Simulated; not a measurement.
# What LDA and CCSD(T) cost for CH6BNOSSi

CH6BNOSSi has 12 atoms, and is taken here as neutral and with spin multiplicity 1. A run at the CCSD(T)/def2-TZVPP level (292 basis functions) took 99 s, on 4 threads of an AMD EPYC 9R45 (Zen 5). Every run below took under five minutes.

Neighbour distances include: Si–O 1.64 Å, Si–N 1.74 Å, B–S 1.81 Å, Si–C 1.86 Å. Single points, run with an electronic-structure code. Each one ran with 4 threads of an AMD EPYC 9R45 (Zen 5).

| Method | Basis | Energy (hartree) | Correlation energy (hartree) | HOMO–LUMO gap (eV) | Dipole (D) | Wall time | Notes |
| --- | --- | --- | --- | --- | --- | --- | --- |
| LDA | def2-TZVPP (292 functions) | −880.31857 | – | 5.55 | – | 0.75 s |  |
| revPBE-D4 | def2-TZVPP (292 functions) | −884.31820 | – | 5.69 | – | 1.1 s |  |
| B97M-V | def2-TZVPP (292 functions) | −884.29618 | – | 6.27 | – | 3.9 s |  |
| r²SCAN-D4 | def2-TZVPP (292 functions) | −884.33067 | – | 6.26 | 1.92 | 2.4 s | also forces |
| HSE06-D4 | def2-TZVPP (292 functions) | −883.98462 | – | 7.04 | – | 1.9 s |  |
| PBE0-D4 | def2-TZVPP (292 functions) | −884.00943 | – | 7.82 | – | 1.8 s |  |
| r²SCAN0-D4 | def2-TZVPP (292 functions) | −884.30157 | – | 8.22 | – | 2.6 s |  |
| PBE-QIDH | def2-TZVPP (292 functions) | −883.80533 | – | – | – | 3.1 s | 14 frozen orbitals |
| MP2 | def2-QZVPP (548 functions) | −883.19526 | −1.08132 | – | – | 13 s | 14 frozen orbitals |
| RPA@PBE | def2-TZVPP (292 functions) | −883.65188 | −1.63748 | – | – | 2.6 s | 14 frozen orbitals |
| CCSD(T) | def2-TZVPP (292 functions) | −883.17934 | −1.09507 | – | – | 99 s | 14 frozen orbitals |

On like hardware and at like settings, PBE-QIDH/def2-TZVPP took about 2.7 times as long as revPBE-D4/def2-TZVPP, RPA@PBE/def2-TZVPP about 2.3 times and CCSD(T)/def2-TZVPP about 86 times. No ratio to revPBE-D4/def2-TZVPP is drawn for r²SCAN-D4/def2-TZVPP or MP2/def2-QZVPP, since the runs differ in settings.

The CCSD(T)/def2-TZVPP run was launched with `dft run in.yaml --threads 4 --pin off --events-out ev --progress --plain --max-ram 10444MiB`.

Each time is the wall time of a single run on a host shared with other jobs, which makes it rough. The times of the program are those of a development build of December 2026. Unless noted, its times include a search for a lower state from other starts. Results belong to these settings; their convergence is not shown here.
